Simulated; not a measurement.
# Timings for C5H6N2S: HF and r²SCAN

C5H6N2S (SMILES c1nc(C2CC2)ns1) has 14 atoms, and is taken here as neutral and with spin multiplicity 1. A run at the r²SCAN-D4/def2-SVP level (146 basis functions) needed 2.3 s, on 4 threads of an Arm Neoverse V1. Every run below took under ten seconds.

Neighbour distances include: N–S 1.63 Å, C–S 1.73 Å, C–N 1.29 to 1.36 Å, C–C 1.46 to 1.51 Å. Single points, computed with an electronic-structure code. Each run used 4 threads of an Arm Neoverse V1.
- r²SCAN-D4 (def2-SVP, 146 functions; no search from other starts): 2.3 s; energy −701.25723 hartree
- HF (STO-3G, 50 functions): 0.22 s; energy −691.12488 hartree

No cost ratio is given, since the runs differ in settings.

The r²SCAN-D4/def2-SVP run was launched with `dft run input.yaml --threads 4 --pin off --max-ram 7830MiB --events-out events.jsonl --progress --plain --runs-dir runs`.

Each time is the wall time of a single run on a host shared with other jobs, which makes it rough. The times of the program are those of a development build of December 2026. Unless noted, its times include a search for a lower state from other starts. Results belong to these settings; their convergence is not shown here.
